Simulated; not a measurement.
# What BLYP and CCSD(T) cost for C3H8GaN

C3H8GaN (SMILES [CH3][GaH][C](C)=N) has 13 atoms, and is taken here as neutral and with spin multiplicity 1. A run at the CCSD(T)/def2-SVP level (128 basis functions) finished in 16 s, on 4 threads of an Arm Neoverse V1. Every run below took under a minute.

Neighbour distances include: Ga–C 1.97 to 2.01 Å, C–N 1.27 Å, C–C 1.50 Å, Ga–H 1.58 Å. Single points, computed with an electronic-structure code. Each run used 4 threads of an Arm Neoverse V1.

| Method | Basis | Energy (hartree) | Correlation energy (hartree) | HOMO–LUMO gap (eV) | Dipole (D) | Wall time | Notes |
| --- | --- | --- | --- | --- | --- | --- | --- |
| BLYP-D4 | def2-TZVPP (284 functions) | −2098.78569 | – | 2.59 | – | 2.8 s |  |
| revPBE-D4 | def2-TZVPP (284 functions) | −2098.61466 | – | 2.67 | – | 3.0 s |  |
| B97M-V | def2-TZVPP (284 functions) | −2098.40334 | – | 3.06 | – | 13 s |  |
| r²SCAN-D4 | def2-TZVPP (284 functions) | −2098.66233 | – | 3.02 | 2.36 | 7.0 s | also forces |
| HSE06-D4 | def2-TZVPP (284 functions) | −2098.30715 | – | 3.98 | – | 5.0 s |  |
| PBE0-D4 | def2-TZVPP (284 functions) | −2098.31858 | – | 4.75 | – | 4.5 s |  |
| ωB97X-V | def2-TZVPP (284 functions) | −2098.54830 | – | 9.06 | – | 12 s |  |
| PBE-QIDH | def2-TZVPP (284 functions) | −2097.94764 | – | – | – | 8.5 s | 13 frozen orbitals |
| MP2 | def2-TZVPP (284 functions) | −2096.94331 | −0.94840 | – | – | 5.5 s | 13 frozen orbitals |
| RPA@PBE | def2-TZVPP (284 functions) | −2097.47083 | −1.54528 | – | – | 9.5 s | 13 frozen orbitals |
| CCSD(T) | def2-SVP (128 functions) | −2096.42092 | −0.87097 | – | – | 16 s | 13 frozen orbitals |

On like hardware and at like settings, PBE-QIDH/def2-TZVPP took about 3.0 times as long as BLYP-D4/def2-TZVPP, MP2/def2-TZVPP about 2.0 times and RPA@PBE/def2-TZVPP about 3.4 times. No ratio to BLYP-D4/def2-TZVPP is drawn for r²SCAN-D4/def2-TZVPP or CCSD(T)/def2-SVP, since the runs differ in settings.

The CCSD(T)/def2-SVP run was launched with `dft run in.yaml --threads 4 --pin off --events-out ev --progress --plain --max-ram 10444MiB`.

Times are wall-clock times, each measured once on a host shared with other jobs, which makes it rough. The times of the program are those of a development build of December 2026. Unless noted, its times include a search for a lower state from other starts. The results hold for the settings shown, and need not be converged.
